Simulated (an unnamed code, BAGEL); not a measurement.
# The cost of calculations on InHSBr

InHSBr has 4 atoms, and is taken here with a charge of +1 and with spin multiplicity 1. A run at the B2GP-PLYP/def2-SVPD level (108 basis functions) took 4.4 s in the unnamed code, on 4 threads of an Arm Neoverse V1. Every run below took under ten seconds.

Neighbour distances: In–Br 2.51 Å, In–S 2.43 Å, S–H 1.34 Å. Single points, computed with the unnamed code. Hardware for each run: 4 threads of an Arm Neoverse V1.

| Method | Basis | Energy (hartree) | Wall time | Notes |
| --- | --- | --- | --- | --- |
| BLYP-D3(BJ) | STO-3G (55 functions) | −8624.81997 | 0.55 s |  |
| SVWN5 | def2-mTZVPP (104 functions) | −3157.62662 | 2.9 s | core potential; also forces |

No ratio is drawn from the two times, since the runs differ in settings.

Neighbour distances: In–Br 2.51 Å, In–S 2.43 Å, S–H 1.34 Å. Single point, computed with BAGEL 1.2.2. Settings: x2c-SVPall-2c (114 functions); DKH2; density fitting with AutoAux. HF took 8.4 s on 1 thread of an Intel Xeon 6975P-C (Granite Rapids). Result: energy −8562.72783 hartree, HOMO–LUMO gap 8.22 eV.

Another geometry was used too. Neighbour distances: In–Br 2.41 Å, In–S 2.33 Å, S–H 1.29 Å. The geometry need not be a minimum. Single point with forces, computed with the unnamed code. Settings: def2-SVPD (108 functions); core potential. B2GP-PLYP (18 frozen orbitals) took 4.4 s on 4 threads of an Arm Neoverse V1. Result: energy −3161.34466 hartree.

The B2GP-PLYP/def2-SVPD run was launched with `dft run in.yaml --threads 4 --pin off --events-out ev --progress --plain --max-ram 10444MiB`.

Times are wall-clock times, each measured once on a shared host, where other jobs can slow it. The unnamed code was a development build of December 2026, and later builds may differ in speed. Unless noted, its times include a search for a lower state from other starts. The results hold for the settings shown, and need not be converged.
